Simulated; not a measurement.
# The cost of calculations on SiSbH4Cl

SiSbH4Cl (SMILES Cl[SiH2][SbH2]) has 7 atoms, and is taken here as neutral and with spin multiplicity 3, which need not be its ground state. A run at the PBE0/def2-TZVPD level (181 basis functions) needed 21 s, on 2 threads of an Arm Neoverse V1. Every run below took under a minute.

Neighbour distances: Si–Sb 2.58 Å, Si–Cl 2.08 Å, Sb–H 1.72 Å, Si–H 1.49 Å. Single point, computed with an electronic-structure code. Settings: def2-TZVPD (181 functions); unrestricted; core potential. PBE0 took 21 s on 2 threads of an Arm Neoverse V1. Result: energy −991.97836 hartree.

Another geometry was used too. Neighbour distances: Si–Sb 2.54 Å, Si–Cl 2.03 Å, Sb–H 1.69 Å, Si–H 1.46 Å. Single point, computed with an electronic-structure code. Settings: def2-SVP (82 functions); unrestricted; no search from other starts; core potential. r²SCAN-D4 took 4.2 s on 2 threads of an Arm Neoverse V1. Result: energy −992.00249 hartree.

The PBE0/def2-TZVPD run was launched with `dft run input.yaml --threads 2 --pin off --max-ram 5220MiB --events-out events.jsonl --progress --plain --runs-dir runs`.

Times are wall-clock times, each measured once on a shared host, where other jobs can slow it. The program was a development build of December 2026, and later builds may differ in speed. Unless noted, its times include a search for a lower state from other starts. The results hold for the settings shown, and need not be converged.
